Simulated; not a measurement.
What PBE and CCSD(T) cost for SiN2H8

SiN2H8 (SMILES N.N[SiH3]) has 11 atoms, and is taken here as neutral and with spin multiplicity 1. A run at the CCSD(T)/def2-TZVPPD level (258 basis functions) took 74 s, on 4 threads of an Arm Neoverse V2. Every run below took under five minutes.

Neighbour distances: Si–N 1.71 Å, Si–H 1.49 to 1.50 Å, N–H 1.01 to 1.02 Å. No bond of normal length joins NH3 and SiNH5, which come within 2.11 Å. Single points, computed with an electronic-structure code. Hardware for each run: 4 threads of an Arm Neoverse V2.

Method     Basis                        Energy (hartree)  Correlation energy (hartree)  Wall time  Notes
PBE-D4     def2-TZVPPD (258 functions)  −403.59718        –                             1.5 s
revPBE-D4  def2-TZVPPD (258 functions)  −403.81134        –                             1.6 s
B97M-V     def2-TZVPPD (258 functions)  −403.79809        –                             6.0 s
r²SCAN-D4  def2-TZVPPD (258 functions)  −403.79850        –                             2.8 s
HF         STO-3G (27 functions)        −397.70448        –                             0.10 s
B3LYP-D4   def2-TZVPPD (258 functions)  −403.93578        –                             1.9 s
HSE06-D4   def2-TZVPPD (258 functions)  −403.62467        –                             1.9 s
ωB97M-V    def2-TZVPPD (258 functions)  −403.80547        –                             6.0 s
B2PLYP     def2-TZVPPD (258 functions)  −403.67976        –                             3.6 s      7 frozen orbitals
MP2        def2-QZVPPD (466 functions)  −403.22435        −0.63380                      14 s       7 frozen orbitals
CCSD(T)    def2-TZVPPD (258 functions)  −403.23426        −0.65818                      74 s       7 frozen orbitals

With matching settings and hardware, ωB97M-V/def2-TZVPPD took about 4.0 times as long as PBE-D4/def2-TZVPPD, B2PLYP/def2-TZVPPD about 2.4 times and CCSD(T)/def2-TZVPPD about 49 times. No ratio to PBE-D4/def2-TZVPPD is drawn for MP2/def2-QZVPPD, since the runs differ in settings.

The CCSD(T)/def2-TZVPPD run was launched with:
    dft run in.yaml --threads 4 --pin off --events-out ev --progress --plain --max-ram 9574MiB

Times are wall-clock times, each measured once on a shared host, where other jobs can slow it. The times of the program are those of a development build of December 2026. Unless noted, its times include a search for a lower state from other starts. The results hold for the settings shown, and need not be converged.
